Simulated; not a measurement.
# C4H4BrClO at 3 levels of theory: results, times and hardware

C4H4BrClO (SMILES CC=C(Cl)C(=O)Br) has 11 atoms, and is taken here as neutral and with spin multiplicity 1. A run at the CCSD(T)/def2-SVP level (140 basis functions) took 39 s, on 4 threads of an Arm Neoverse V1.

Neighbour distances include: C–Br 1.97 Å, C–Cl 1.74 Å, C–O 1.19 Å, C–C 1.35 to 1.49 Å. Single points, computed with an electronic-structure code. Each one ran with 4 threads of an Arm Neoverse V1.

| Method | Basis | Energy (hartree) | Correlation energy (hartree) | Wall time | Notes |
| --- | --- | --- | --- | --- | --- |
| MP2 | def2-TZVPP (301 functions) | −3261.98976 | −1.34329 | 12 s | 19 frozen orbitals |
| CCSD(T) | def2-SVP (140 functions) | −3261.07164 | −1.16245 | 39 s | 19 frozen orbitals |

No ratio is drawn from the two times, since the runs differ in settings.

Another geometry was used too. Neighbour distances include: C–Br 1.98 Å, C–Cl 1.74 Å, C–O 1.18 Å, C–C 1.34 to 1.48 Å. Single point, computed with an electronic-structure code. Settings: def2-SVP (140 functions); no search from other starts. r²SCAN-D4 took 2.6 s on 4 threads of an Arm Neoverse V1. Result: energy −3263.60051 hartree.

The CCSD(T)/def2-SVP run was launched with `dft run input.yaml --threads 4 --pin off --max-ram 7830MiB --events-out events.jsonl --progress --plain --runs-dir runs`.

Times are wall-clock times, each measured once on a shared host, where other jobs can slow it. The program was a development build of December 2026, and later builds may differ in speed. Unless noted, its times include a search for a lower state from other starts. Results belong to these settings; their convergence is not shown here.
